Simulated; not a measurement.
# C6H7Al at 2 levels of theory: results, times and hardware

C6H7Al (SMILES C#C[CH](C#C)[AlH][CH3]) has 14 atoms, and is taken here as neutral and with spin multiplicity 1. A run at the r²SCAN-D4/def2-SVP level (137 basis functions) took 4.8 s, on 2 threads of an Intel Xeon at 2.5 GHz (Skylake/Cascade Lake). Every run below took under ten seconds.

Neighbour distances: Al–C 1.98 to 2.04 Å, C–C 1.20 to 1.45 Å, Al–H 1.54 Å, C–H 1.05 to 1.10 Å. Single points, run with an electronic-structure code. Hardware for each run: 2 threads of an Intel Xeon at 2.5 GHz (Skylake/Cascade Lake).

| Method | Basis | Energy (hartree) | HOMO–LUMO gap (eV) | Wall time | Notes |
| --- | --- | --- | --- | --- | --- |
| r²SCAN-D4 | def2-SVP (137 functions) | −474.70371 | 4.10 | 4.8 s | no search from other starts |
| HF | STO-3G (46 functions) | −467.35970 | – | 0.96 s |  |

No ratio is drawn from the two times, since the runs differ in settings.

The r²SCAN-D4/def2-SVP run was launched with `dft run input.yaml --threads 2 --pin off --max-ram 5220MiB --events-out events.jsonl --progress --plain --runs-dir runs`.

Each time is the wall time of a single run on a host shared with other jobs, which makes it rough. The program was a development build of December 2026, and later builds may differ in speed. Unless noted, its times include a search for a lower state from other starts. Results belong to these settings; their convergence is not shown here.
